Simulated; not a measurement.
# The cost of calculations on Ga12SO17

The system is a supercell of composition Ga12SO17. A run at the HSE06 level (30 atoms, 1×1×1 shifted k mesh) needed 22 s, on 8 threads of an Intel Xeon Platinum 8488C (Sapphire Rapids), building on an earlier run.

Cell: 30 atoms, edges of 9.250, 5.877 and 6.416 Å, angles of 103.3°, 103.9° and 90°, 10.96 Å³ per atom. Single points with forces, computed with an electronic-structure code. Settings: a 1×1×1 shifted k mesh; no spin polarisation. Each run used 8 threads of an Intel Xeon Platinum 8488C (Sapphire Rapids).
- PBE (plane waves to 550 eV with PAW (an earlier set)): 2.8 s; gap 4.18 eV, largest force 0.016 eV/Å
- r²SCAN (plane waves to 500 eV with PAW (an earlier set)): 4.0 s; gap 4.77 eV, largest force 0.336 eV/Å
- HSE06 (plane waves to 420 eV with PAW (an earlier set); started from an earlier run; also populations and analysis of states): 22 s; gap 5.84 eV, largest force 0.417 eV/Å

No ratio to PBE is drawn for r²SCAN or HSE06, since the runs differ in settings. At one k point in this cell, the results of HSE06 may be off.

The HSE06 run was launched with `dft run input.yaml --threads 8 --pin off --max-ram 18841MiB --backend cpu --events-out ev --progress --plain --runs-dir out`.

Times are wall-clock times, each measured once on a shared host, where other jobs can slow it. The program was a development build of December 2026, and later builds may differ in speed. Gaps lie between the cell's highest filled and lowest empty level on the k mesh. The 1×1×1 mesh is coarse, and a denser one would cost more. The results hold for the settings shown, and need not be converged.
